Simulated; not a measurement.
# What PBE and HSE06 cost for Cd2TeS

The system is a crystal of composition Cd2TeS. A run at the HSE06 level (16 atoms, 4×4×2 k mesh) took 20 min, on 8 threads of an AMD EPYC 7R43 (Zen 3).

Starting cell: 16 atoms, space group Cm, edges of 7.624, 7.624 and 8.804 Å, angles of 90°, 106.8° and 99.6°, 30.15 Å³ per atom. Relaxations of cell and atoms, computed with an electronic-structure code. Settings: a 4×4×4 k mesh; no spin polarisation.
- PBE (plane waves to 420 eV with PAW): 6.7 min on 4 threads of an Intel Xeon at 2.7 GHz; relaxed volume 30.74 Å³/atom, gap 0.46 eV
- PBEsol (plane waves to 420 eV with PAW): 13 min on 4 threads of an AMD EPYC (Zen 3); relaxed volume 29.06 Å³/atom, gap 0.47 eV
- r²SCAN (plane waves to 500 eV with PAW): 4.3 min on 4 threads of an AMD EPYC 9R45 (Zen 5); relaxed volume 29.93 Å³/atom, gap 0.97 eV

No ratio to PBE is drawn for r²SCAN, since the runs differ in hardware and settings.

Another cell: 16 atoms, space group Cm, edges of 7.531, 7.525 and 8.711 Å, angles of 90°, 106.8° and 99.9°, 29.05 Å³ per atom. Single points with forces, stress and bands on a path, run with an electronic-structure code. Settings: plane waves to 420 eV with PAW; no spin polarisation.
- PBEsol (6×6×4 mesh): 7.1 min on 4 threads of an AMD EPYC (Zen 3); gap 0.48 eV, pressure 0.0 GPa, largest force 0.001 eV/Å
- HSE06 (4×4×2 mesh): 20 min on 8 threads of an AMD EPYC 7R43 (Zen 3); gap 1.46 eV, pressure 1.7 GPa, largest force 0.018 eV/Å

No ratio is drawn from the two times, since the runs differ in hardware and settings.

The HSE06 run was launched with `dft run input.yaml --threads 8 --pin off --max-ram 20480MiB --backend cpu --events-out ev --progress --plain --runs-dir out`.

Each time is the wall time of a single run on a host shared with other jobs, which makes it rough. The program was a development build of December 2026, and later builds may differ in speed. Gaps are read on the k mesh, which can miss the band edges. Results belong to these settings; their convergence is not shown here.
